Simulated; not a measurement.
# How long does HSE06 take for Ga4Sb3As?

The system is a crystal of composition Ga4Sb3As. A run at the HSE06 level (8 atoms, 4×2×4 k mesh) took 4.6 min, on 4 threads of an Arm Neoverse V2.

Cell: 8 atoms, space group Pmm2, edges of 4.261, 8.518 and 6.002 Å, angles of 90°, 27.23 Å³ per atom. Single points with forces, stress and bands on a path, run with an electronic-structure code. Settings: no spin polarisation. Each run used 4 threads of an Arm Neoverse V2.

| Method | Basis | k mesh | Gap (eV) | Pressure (GPa) | Largest force (eV/Å) | Wall time | Notes |
| --- | --- | --- | --- | --- | --- | --- | --- |
| PBE | PAW, 420 eV | 6×4×4 | none | 2.2 | 0.053 | 30 s |  |
| r²SCAN | PAW, 500 eV | 6×4×4 | 0.27 | 0.0 | 0.002 | 29 s | also fields on a grid |
| HSE06 | PAW, 420 eV | 4×2×4 | 0.64 | 0.3 | 0.034 | 4.6 min |  |

No ratio to PBE is drawn for r²SCAN or HSE06, since the runs differ in settings.

Starting cell: 8 atoms, space group Pmm2, edges of 4.318, 8.637 and 6.085 Å, angles of 90°, 28.37 Å³ per atom. Relaxation of cell and atoms, computed with an electronic-structure code. Settings: plane waves to 500 eV with PAW; a 6×4×4 k mesh; no spin polarisation. r²SCAN took 1.7 min on 4 threads of an Arm Neoverse V2. Result: relaxed volume 27.23 Å³/atom, gap 0.27 eV.

The HSE06 run was launched with `dft run input.yaml --threads 4 --pin off --max-ram 6451MiB --backend cpu --events-out ev --progress --plain --runs-dir out`.

Times are wall-clock times, each measured once on a host shared with other jobs, which makes it rough. The program was a development build of December 2026, and later builds may differ in speed. Gaps are read on the k mesh, which can miss the band edges. Results belong to these settings; their convergence is not shown here.
